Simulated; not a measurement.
# How long does CCSD(T) take for CH7B2N?

CH7B2N has 11 atoms, and is taken here with a charge of +1 and with spin multiplicity 2. A run at the CCSD(T)/def2-SVP level (91 basis functions) needed 20 s, on 2 threads of an Intel Xeon Platinum 8259CL (Cascade Lake).

Neighbour distances include: B–N 1.52 to 1.55 Å, B–C 1.63 to 1.73 Å, B–B 1.69 Å, N–H 1.02 to 1.03 Å. Single points, run with an electronic-structure code. Settings: unrestricted. Hardware for each run: 2 threads of an Intel Xeon Platinum 8259CL (Cascade Lake).

| Method | Basis | Energy (hartree) | Correlation energy (hartree) | Wall time | Notes |
| --- | --- | --- | --- | --- | --- |
| MP2 | def2-TZVPP (222 functions) | −146.11250 | −0.58610 | 9.3 s | 4 frozen orbitals |
| CCSD(T) | def2-SVP (91 functions) | −145.91214 | −0.54628 | 20 s | 4 frozen orbitals |

No cost ratio is given, since the runs differ in settings.

Another geometry was used too. Neighbour distances include: B–N 1.50 to 1.54 Å, B–C 1.67 to 1.82 Å, B–B 1.62 Å, N–H 1.02 Å. Single point, run with an electronic-structure code. Settings: def2-SVP (91 functions); unrestricted; no search from other starts. r²SCAN-D4 took 3.0 s on 2 threads of an Intel Xeon Platinum 8259CL (Cascade Lake). Result: energy −146.26591 hartree.

The CCSD(T)/def2-SVP run was launched with `dft run input.yaml --threads 2 --pin off --max-ram 4350MiB --events-out events.jsonl --progress --plain --runs-dir runs`.

Times are wall-clock times, each measured once on a host shared with other jobs, which makes it rough. The program was a development build of December 2026, and later builds may differ in speed. Unless noted, its times include a search for a lower state from other starts. Results belong to these settings; their convergence is not shown here.
